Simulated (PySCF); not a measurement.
# ZrI3: results and run times by method

ZrI3 has 4 atoms, and is taken here as neutral and with spin multiplicity 2. A run at the MP2/def2-TZVPP level (206 basis functions) finished in 2.6 min in PySCF, on 2 threads of an AMD EPYC 7R32 (Zen 2). Every run below took under five minutes.

Neighbour distances: Zr–I 2.69 Å. Single points, computed with PySCF 2.14.0. Settings: def2-TZVPP (206 functions); unrestricted; density fitting; core potential. Hardware for each run: 2 threads of an AMD EPYC 7R32 (Zen 2).

| Method | Energy (hartree) | Correlation energy (hartree) | Dipole (D) | Wall time | Notes |
| --- | --- | --- | --- | --- | --- |
| PBE-D4 | −940.34977 | – | 0.01 | 35 s |  |
| SVWN5 | −939.04091 | – | 0.01 | 26 s |  |
| r²SCAN-D4 | −940.74666 | – | 0.01 | 45 s |  |
| B3LYP-D4 | −940.67914 | – | 0.01 | 23 s |  |
| M06-2X | −940.05202 | – | 0.01 | 44 s |  |
| ωB97M-V | −940.22971 | – | 0.01 | 1.7 min |  |
| PBE-QIDH | −939.88583 | – | – | 2.6 min | 12 frozen orbitals |
| MP2 | −938.53829 | −1.79790 | – | 2.6 min | 12 frozen orbitals |

At the same numerical settings on the same kind of machine, ωB97M-V took about 2.8 times as long as PBE-D4, PBE-QIDH about 4.5 times and MP2 about 4.4 times.

The MP2 run was launched with `python input.py`.

Times are wall-clock times, each measured once on a host shared with other jobs, which makes it rough. The results hold for the settings shown, and need not be converged.
